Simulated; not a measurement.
The cost of calculations on C3H9GaSSiSn

C3H9GaSSiSn (SMILES C#C[S][SnH]([GaH2])[CH2][SiH3]) has 16 atoms, and is taken here as neutral and with spin multiplicity 1. A run at the CCSD(T)/def2-TZVPP level (401 basis functions) finished in 23 s, on one NVIDIA H100 GPU and 2 threads of an AMD EPYC 7R13 (Zen 3). Every run below took under a minute.

Neighbour distances include: Ga–Sn 2.63 Å, Sn–S 2.45 Å, Sn–C 2.18 Å, C–S 1.68 Å. Single points, computed with an electronic-structure code. Settings: core potential. Each run used one NVIDIA H100 GPU and 2 threads of an AMD EPYC 7R13 (Zen 3).

Method      Basis                       Energy (hartree)  Correlation energy (hartree)  HOMO–LUMO gap (eV)  Dipole (D)  Wall time  Notes
BLYP-D4     def2-TZVPP (401 functions)  −2946.56505       –                             2.87                –           2.3 s
revPBE-D4   def2-TZVPP (401 functions)  −2946.36460       –                             2.96                –           2.2 s
B97M-V      def2-TZVPP (401 functions)  −2946.05004       –                             3.33                –           3.3 s
r²SCAN-D4   def2-TZVPP (401 functions)  −2946.53212       –                             3.33                2.78        2.8 s      also forces
HSE06-D4    def2-TZVPP (401 functions)  −2945.91582       –                             4.01                –           2.9 s
PBE0-D4     def2-TZVPP (401 functions)  −2945.94019       –                             4.76                –           3.1 s
r²SCAN0-D4  def2-TZVPP (401 functions)  −2946.45606       –                             5.03                –           3.0 s
PBE-QIDH    def2-TZVPP (401 functions)  −2945.20254       –                             –                   –           3.8 s      26 frozen orbitals
MP2         def2-QZVPP (752 functions)  −2943.84531       −1.86533                      –                   –           11 s       26 frozen orbitals
RPA@PBE     def2-TZVPP (401 functions)  −2943.97139       −2.17211                      –                   –           3.7 s      26 frozen orbitals
CCSD(T)     def2-TZVPP (401 functions)  −2943.37199       −1.45915                      –                   –           23 s       26 frozen orbitals

No ratio to BLYP-D4/def2-TZVPP is drawn for the higher levels, because of different settings or a GPU on a shared host.

The CCSD(T)/def2-TZVPP run was launched with:
    dft run in.yaml --threads 2 --pin off --events-out ev --progress --plain --max-ram 22528MiB --backend cuda --devices 0, --max-vram 18GiB

Each time is the wall time of a single run on a shared host, where other jobs can slow it. Other jobs may have used the GPU too. The program was a development build of December 2026, and later builds may differ in speed. Unless noted, its times include a search for a lower state from other starts. Results belong to these settings; their convergence is not shown here.
